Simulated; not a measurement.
# Nb3Ir: results and run times by method

The system is a crystal of composition Nb3Ir. A relaxation of cell and atoms at the r²SCAN level (4 atoms, 4×4×4 k mesh) needed 19 s, on 1 thread of an Arm Neoverse V2. Every run below took under a minute.

Starting cell: 4 atoms, space group Fm-3m, edges of 4.678 Å, angles of 60°, 18.10 Å³ per atom. Relaxations of cell and atoms, computed with an electronic-structure code. Settings: a 4×4×4 k mesh; no spin polarisation.
- PBE (plane waves to 420 eV with PAW): 3.6 s on 1 thread of an Intel Xeon 6975P-C (Granite Rapids); relaxed volume 16.96 Å³/atom, no gap
- r²SCAN (plane waves to 500 eV with PAW): 19 s on 1 thread of an Arm Neoverse V2; relaxed volume 16.79 Å³/atom, no gap

No ratio is drawn from the two times, since the runs differ in hardware and settings.

The r²SCAN run was launched with `dft run input.yaml --threads 1 --pin off --max-ram 3072MiB --backend cpu --events-out ev --progress --plain --runs-dir out`.

Times are wall-clock times, each measured once on a host shared with other jobs, which makes it rough. The program was a development build of December 2026, and later builds may differ in speed. Results belong to these settings; their convergence is not shown here.
